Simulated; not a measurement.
What PBE and CCSDT(Q) cost for HfH2O

HfH2O has 4 atoms, and is taken here with a charge of +1 and with spin multiplicity 6, which need not be its ground state. A run at the CCSDT(Q)/def2-SVP level (56 basis functions) needed 2.8 min, on 1 thread of an Arm Neoverse V1. Every run below took under five minutes.

Neighbour distances: Hf–O 2.43 Å, O–H 0.96 Å. Single points, computed with an electronic-structure code. Settings: unrestricted; core potential.

Method    Basis                       Energy (hartree)  Correlation energy (hartree)  Wall time  Hardware                                            Notes
PBE       def2-SVP (56 functions)     −123.63915        –                             23 s       1 thread, Arm Neoverse V1
r²SCAN    def2-SVP (56 functions)     −123.69389        –                             45 s       1 thread, Arm Neoverse V1
HF        def2-SVP (56 functions)     −122.86413        –                             4.5 s      1 thread, Arm Neoverse V1
B3LYP     def2-SVP (56 functions)     −123.71482        –                             20 s       1 thread, Arm Neoverse V1
PBE0      def2-SVP (56 functions)     −123.61064        –                             14 s       1 thread, Arm Neoverse V1
ωB97M-V   def2-SVP (56 functions)     −123.57573        –                             50 s       1 thread, Arm Neoverse V1
B2PLYP    def2-SVP (56 functions)     −123.45042        –                             43 s       1 thread, Arm Neoverse V1                           5 frozen orbitals
RPA@PBE   def2-SVP (56 functions)     −123.20460        −0.36500                      31 s       1 thread, Arm Neoverse V1                           5 frozen orbitals
CCSD(T)   def2-SVP (56 functions)     −123.06787        −0.20374                      55 s       1 thread, Arm Neoverse V1                           5 frozen orbitals
CCSD(T)   def2-TZVPP (115 functions)  −123.23959        −0.26190                      78 s       1 × NVIDIA H100 + 2 threads, AMD EPYC 7R13 (Zen 3)  5 frozen orbitals; also forces
CCSDT(Q)  def2-SVP (56 functions)     −123.06875        −0.20463                      2.8 min    1 thread, Arm Neoverse V1                           5 frozen orbitals

No ratio to PBE/def2-SVP is drawn for the higher levels, because of different hardware or settings or searches for a lower state. CCSDT(Q)/def2-SVP lies 0.88 millihartree below CCSD(T)/def2-SVP.

The CCSDT(Q)/def2-SVP run was launched with:
    dft run in.yaml --threads 1 --pin off --events-out ev --progress --plain --max-ram 2393MiB

Times are wall-clock times, each measured once on a host shared with other jobs, which makes it rough. Other jobs may have used the GPU too. The program was a development build of December 2026, and later builds may differ in speed. Unless noted, its times include a search for a lower state from other starts. The results hold for the settings shown, and need not be converged.
